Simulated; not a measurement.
# C10H21AgS at 4 levels of theory: results, times and hardware

C10H21AgS (SMILES CCCCCCCCCC[S][Ag]) has 33 atoms, and is taken here as neutral and with spin multiplicity 1. A run at the MP2/def2-SVP level (294 basis functions) finished in 14 s, on 4 threads of an Arm Neoverse V2, building on an earlier run.

Neighbour distances: Ag–S 2.34 Å, C–S 1.84 Å, C–C 1.53 to 1.54 Å, C–H 1.11 to 1.12 Å. Single points, computed with an electronic-structure code. Settings: no search from other starts; core potential; started from an earlier run. Each one ran with 4 threads of an Arm Neoverse V2.

| Method | Basis | Energy (hartree) | Correlation energy (hartree) | HOMO–LUMO gap (eV) | Wall time | Notes |
| --- | --- | --- | --- | --- | --- | --- |
| PBE-D4 | def2-SVP (294 functions) | −937.78347 | – | 1.46 | 6.5 s |  |
| r²SCAN-D4 | def2-TZVP (513 functions) | −938.84641 | – | 1.82 | 24 s |  |
| PBE0-D4 | def2-SVP (294 functions) | −937.87994 | – | 3.24 | 13 s |  |
| MP2 | def2-SVP (294 functions) | −936.04651 | −1.91047 | – | 14 s | 15 frozen orbitals |

No ratio to PBE-D4/def2-SVP is drawn for r²SCAN-D4/def2-TZVP, PBE0-D4/def2-SVP or MP2/def2-SVP, because of different settings or a start from an earlier run.

The MP2/def2-SVP run was launched with `dft run in.yaml --threads 4 --pin off --events-out ev --progress --plain --max-ram 6963MiB`.

Times are wall-clock times, each measured once on a host shared with other jobs, which makes it rough. The program was a development build of December 2026, and later builds may differ in speed. Results belong to these settings; their convergence is not shown here.
